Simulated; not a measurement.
# What r²SCAN and PBE0 cost for ZnSi2NH7

ZnSi2NH7 (SMILES [SiH3][N]([SiH3])[ZnH]) has 11 atoms, and is taken here as neutral and with spin multiplicity 3, which need not be its ground state. A run at the PBE0/def2-TZVPD level (237 basis functions) took 66 s, on 2 threads of an Arm Neoverse V2. Every run below took under five minutes.

Neighbour distances: Zn–N 1.82 Å, Si–N 1.74 Å, Zn–H 1.52 Å, Si–H 1.49 Å. Single point, run with an electronic-structure code. Settings: def2-TZVPD (237 functions); unrestricted. PBE0 took 66 s on 2 threads of an Arm Neoverse V2. Result: energy −2416.66706 hartree.

Another geometry was used too. Neighbour distances: Zn–N 1.86 Å, Si–N 1.73 Å, Zn–H 1.49 Å, Si–H 1.47 to 1.48 Å. Single point, run with an electronic-structure code. Settings: def2-SVP (116 functions); unrestricted; no search from other starts. r²SCAN-D4 took 7.2 s on 2 threads of an Arm Neoverse V2. Result: energy −2416.60609 hartree.

The PBE0/def2-TZVPD run was launched with `dft run input.yaml --threads 2 --pin off --max-ram 4350MiB --events-out events.jsonl --progress --plain --runs-dir runs`.

Each time is the wall time of a single run on a host shared with other jobs, which makes it rough. The times of the program are those of a development build of December 2026. Unless noted, its times include a search for a lower state from other starts. The results hold for the settings shown, and need not be converged.
